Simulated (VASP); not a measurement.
# What PBE and r²SCAN cost for WMoIrPdNi

The system is a crystal of composition WMoIrPdNi. A run at the r²SCAN level (5 atoms, 12×12×4 k mesh) needed 27 min in VASP, with 1 MPI rank on an Intel Xeon.

Cell: 5 atoms, space group Cm, edges of 2.747, 2.747 and 11.144 Å, angles of 99.5°, 99.5° and 62.8°, 14.68 Å³ per atom. Single points with forces and stress, run with VASP 6.6.1. Settings: a 12×12×4 k mesh; no spin polarisation.

| Method | Basis | Gap (eV) | Pressure (GPa) | Largest force (eV/Å) | Wall time | Hardware |
| --- | --- | --- | --- | --- | --- | --- |
| PBE | PAW (Ir, Mo_sv, Ni, Pd, W_sv), 600 eV | none | 0.3 | 0.023 | 19 min | 1 MPI rank, virtual AMD Turin |
| r²SCAN | PAW (Ir, Mo_sv, Ni, Pd, W_sv), 660 eV | none | −4.0 | 0.108 | 27 min | 1 MPI rank, Intel Xeon |

No cost ratio is given, since the runs differ in hardware and settings. The time of r²SCAN includes a first step with PBE, which took 9.5 min. A busy host probably lengthened the run of PBE.

Each step of the r²SCAN run was launched with `mpirun -np 1 vasp_std > vasp.out`.

Each time is the wall time of a single run on a host shared with other jobs, which makes it rough. Results belong to these settings; their convergence is not shown here.
